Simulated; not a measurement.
# Timings for NaSn2As2: PBE and r²SCAN

The system is a crystal of composition NaSn2As2. A relaxation of cell and atoms at the r²SCAN level (5 atoms, 12×12×12 k mesh) finished in 10 min, on 1 thread of an Arm Neoverse V1.

Starting cell: 5 atoms, space group R-3m, edges of 9.539 Å, angles of 24.4°, 25.98 Å³ per atom. Relaxations of cell and atoms, computed with an electronic-structure code. Settings: a 12×12×12 k mesh; no spin polarisation. Each one ran with 1 thread of an Arm Neoverse V1.
- PBE (plane waves to 420 eV with PAW): 6.3 min; relaxed volume 26.82 Å³/atom, no gap
- r²SCAN (plane waves to 500 eV with PAW): 10 min; relaxed volume 25.99 Å³/atom, no gap

No ratio is drawn from the two times, since the runs differ in settings.

The r²SCAN run was launched with `dft run input.yaml --threads 1 --pin off --max-ram 2560MiB --backend cpu --events-out ev --progress --plain --runs-dir out`.

Each time is the wall time of a single run on a host shared with other jobs, which makes it rough. The program was a development build of December 2026, and later builds may differ in speed. Results belong to these settings; their convergence is not shown here.
